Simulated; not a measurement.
# WCu2Se4: results and run times by method

The system is a crystal of composition WCu2Se4. A relaxation of cell and atoms at the r²SCAN+rVV10 level (7 atoms, 6×6×6 k mesh) finished in 84 s, on 4 threads of an Arm Neoverse V1. Every run below took under five minutes.

Starting cell: 7 atoms, space group I4/mmm, edges of 6.826 Å, angles of 137.4°, 137.4° and 61.8°, 20.54 Å³ per atom. Relaxation of cell and atoms, computed with an electronic-structure code. Settings: plane waves to 500 eV with PAW; a 6×6×6 k mesh; no spin polarisation. r²SCAN+rVV10 took 84 s on 4 threads of an Arm Neoverse V1. Result: relaxed volume 20.93 Å³/atom, no gap.

Starting cell: 7 atoms, space group I4/mmm, edges of 8.576 Å, angles of 148.3°, 148.3° and 45.4°, 24.76 Å³ per atom. Relaxation of cell and atoms, run with an electronic-structure code. Settings: plane waves to 420 eV with PAW; a 6×6×6 k mesh; no spin polarisation. PBEsol took 88 s on 4 threads of an Arm Neoverse V1. Result: relaxed volume 20.54 Å³/atom, no gap.

The r²SCAN+rVV10 run was launched with `dft run input.yaml --threads 4 --pin off --max-ram 4608MiB --backend cpu --events-out ev --progress --plain --runs-dir out`.

Each time is the wall time of a single run on a host shared with other jobs, which makes it rough. The program was a development build of December 2026, and later builds may differ in speed. The results hold for the settings shown, and need not be converged.
